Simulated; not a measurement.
BH4O3Cl at 12 levels of theory: results, times and hardware

BH4O3Cl has 9 atoms, and is taken here as neutral and with spin multiplicity 1. A run at the CCSD(T)/def2-TZVPP level (222 basis functions) needed 88 s, on 4 threads of an Arm Neoverse V2. Every run below took under five minutes.

Neighbour distances: B–O 1.36 to 1.38 Å, Cl–H 1.30 Å, O–H 0.96 Å. No bond of normal length joins BH3O3 and HCl, which come within 1.81 Å. The geometry need not be a minimum. Single points, computed with an electronic-structure code. Each one ran with 4 threads of an Arm Neoverse V2.

Method     Basis                       Energy (hartree)  Correlation energy (hartree)  HOMO–LUMO gap (eV)  Wall time  Notes
BLYP-D4    def2-TZVPP (222 functions)  −713.39632        –                             –                   1.6 s
PBE-D4     def2-TZVPP (222 functions)  −712.97266        –                             –                   1.3 s
B97M-V     def2-TZVPP (222 functions)  −713.25977        –                             –                   5.5 s
r²SCAN-D4  def2-TZVPP (222 functions)  −713.28290        –                             –                   2.6 s
HF         STO-3G (33 functions)       −702.93928        –                             –                   0.10 s
B3LYP-D4   def2-TZVPP (222 functions)  −713.47033        –                             –                   1.9 s
PBE0-D4    def2-TZVPP (222 functions)  −713.01491        –                             9.48                1.8 s
ωB97M-V    def2-TZVPP (222 functions)  −713.33699        –                             –                   5.5 s
B2PLYP     def2-TZVPP (222 functions)  −713.14209        –                             –                   3.4 s      9 frozen orbitals
MP2        def2-QZVPP (418 functions)  −712.55131        −1.11099                      –                   13 s       9 frozen orbitals
RPA@PBE    def2-TZVPP (222 functions)  −712.95025        −1.59064                      –                   3.7 s      9 frozen orbitals
CCSD(T)    def2-TZVPP (222 functions)  −712.50558        −1.09020                      –                   88 s       9 frozen orbitals

At the same numerical settings on the same kind of machine, B2PLYP/def2-TZVPP took about 2.6 times as long as PBE-D4/def2-TZVPP, RPA@PBE/def2-TZVPP about 2.9 times and CCSD(T)/def2-TZVPP about 68 times. No ratio to PBE-D4/def2-TZVPP is drawn for MP2/def2-QZVPP, since the runs differ in settings.

The CCSD(T)/def2-TZVPP run was launched with:
    dft run in.yaml --threads 4 --pin off --events-out ev --progress --plain --max-ram 9574MiB

Each time is the wall time of a single run on a shared host, where other jobs can slow it. The program was a development build of December 2026, and later builds may differ in speed. Unless noted, its times include a search for a lower state from other starts. The results hold for the settings shown, and need not be converged.
